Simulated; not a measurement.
IrN4 at 5 levels of theory: results, times and hardware

IrN4 (SMILES N#[N+][Ir-2][N+]#N) has 5 atoms, and is taken here as neutral and with spin multiplicity 2. A geometry optimisation at the B3LYP-D4/def2-TZVPP level (180 basis functions) took 11 s, on 4 threads of an Intel Xeon 6975P-C (Granite Rapids).

Neighbour distances at the start: Ir–N 1.91 Å, N–N 1.13 Å. Geometry optimisations, computed with an electronic-structure code. Settings: unrestricted; core potential.

Method     Basis                       Energy (hartree)  Wall time  Hardware
LDA        def2-SVP (88 functions)     −321.34370        21 s       2 threads, Intel Xeon Platinum 8259CL (Cascade Lake)
r²SCAN-D4  def2-TZVPP (180 functions)  −323.43215        42 s       4 threads, Intel Xeon 6975P-C (Granite Rapids)
HF         def2-SVP (88 functions)     −321.13113        39 s       2 threads, Intel Xeon Platinum 8259CL (Cascade Lake)
B3LYP-D4   def2-TZVPP (180 functions)  −323.53619        11 s       4 threads, Intel Xeon 6975P-C (Granite Rapids)
PBE0-D4    def2-TZVPP (180 functions)  −323.23555        57 s       4 threads, Intel Xeon at 2.5 GHz (Skylake/Cascade Lake)

No ratio to LDA/def2-SVP is drawn for r²SCAN-D4/def2-TZVPP, B3LYP-D4/def2-TZVPP or PBE0-D4/def2-TZVPP, since the runs differ in hardware and settings.

The B3LYP-D4/def2-TZVPP run was launched with:
    dft run input.yaml --threads 4 --pin off --max-ram 10240MiB --backend cpu --events-out ev --progress --plain --runs-dir out

Each time is the wall time of a single run on a host shared with other jobs, which makes it rough. The program was a development build of December 2026, and later builds may differ in speed. Unless noted, its times include a search for a lower state from other starts. The results hold for the settings shown, and need not be converged.
